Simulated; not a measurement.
# C5H5F2NbO at 11 levels of theory: results, times and hardware

C5H5F2NbO has 14 atoms, and is taken here as neutral and with spin multiplicity 1. A run at the CCSD(T)/def2-SVP level (168 basis functions) took 8.5 s, on one NVIDIA H100 GPU and 2 threads of an AMD EPYC 7R13 (Zen 3), building on an earlier run.

Neighbour distances include: Nb–F 1.88 Å, Nb–O 1.70 Å, Nb–C 2.42 to 2.56 Å, C–C 1.41 to 1.42 Å. Single points, computed with an electronic-structure code. Settings: no search from other starts.

| Method | Basis | Energy (hartree) | Correlation energy (hartree) | HOMO–LUMO gap (eV) | Dipole (D) | Wall time | Hardware | Notes |
| --- | --- | --- | --- | --- | --- | --- | --- | --- |
| PBE-D4 | def2-TZVP (318 functions) | −525.38356 | – | 3.79 | – | 7.0 s | 1 × NVIDIA H100 + 2 threads, AMD EPYC 7R13 (Zen 3) | core potential; started from an earlier run |
| B97M-V | def2-TZVP (318 functions) | −525.78318 | – | 4.16 | – | 7.0 s | 1 × NVIDIA H100 + 2 threads, AMD EPYC 7R13 (Zen 3) | core potential; started from an earlier run |
| r²SCAN-D4 | def2-TZVP (318 functions) | −525.66869 | – | 4.11 | – | 9.5 s | 1 × NVIDIA H100 + 2 threads, AMD EPYC 7R13 (Zen 3) | core potential; started from an earlier run |
| HF | STO-3G (72 functions) | −4176.09041 | – | 13.30 | – | 1.1 s | 2 threads, AMD EPYC 7R13 (Zen 3) |  |
| CAM-B3LYP-D4 | def2-TZVP (318 functions) | −525.63080 | – | 8.13 | – | 5.5 s | 1 × NVIDIA H100 + 2 threads, AMD EPYC 7R13 (Zen 3) | core potential; started from an earlier run |
| HSE06-D4 | def2-TZVP (318 functions) | −525.32106 | – | 5.05 | – | 8.5 s | 1 × NVIDIA H100 + 2 threads, AMD EPYC 7R13 (Zen 3) | core potential; started from an earlier run |
| PBE0-D4 | def2-TZVP (318 functions) | −525.34487 | – | 5.82 | 4.13 | 2.9 s | 1 × NVIDIA H100 + 2 threads, AMD EPYC 7R13 (Zen 3) | core potential; started from an earlier run; also forces |
| PBE0-DH | def2-mTZVPP (225 functions) | −525.21597 | – | – | – | 39 s | 2 threads, AMD EPYC 7R13 (Zen 3) | 8 frozen orbitals; core potential; also forces |
| MP2 | def2-TZVP (318 functions) | −524.70076 | −1.97097 | – | – | 7.0 s | 1 × NVIDIA H100 + 2 threads, AMD EPYC 7R13 (Zen 3) | 8 frozen orbitals; core potential; started from an earlier run |
| RPA@PBE | def2-TZVP (318 functions) | −525.51544 | −2.90822 | – | – | 5.5 s | 1 × NVIDIA H100 + 2 threads, AMD EPYC 7R13 (Zen 3) | 8 frozen orbitals; core potential; started from an earlier run |
| CCSD(T) | def2-SVP (168 functions) | −523.80163 | −1.64426 | – | – | 8.5 s | 1 × NVIDIA H100 + 2 threads, AMD EPYC 7R13 (Zen 3) | 8 frozen orbitals; core potential; started from an earlier run |

No ratio to PBE-D4/def2-TZVP is drawn for the higher levels, because of different hardware or settings or a start from an earlier run.

The CCSD(T)/def2-SVP run was launched with `dft run in.yaml --threads 2 --pin off --events-out ev --progress --plain --max-ram 32768MiB --backend cuda --devices 0, --max-vram 18GiB`.

Times are wall-clock times, each measured once on a shared host, where other jobs can slow it. Other jobs may have used the GPU too. The times of the program are those of a development build of December 2026. The results hold for the settings shown, and need not be converged.
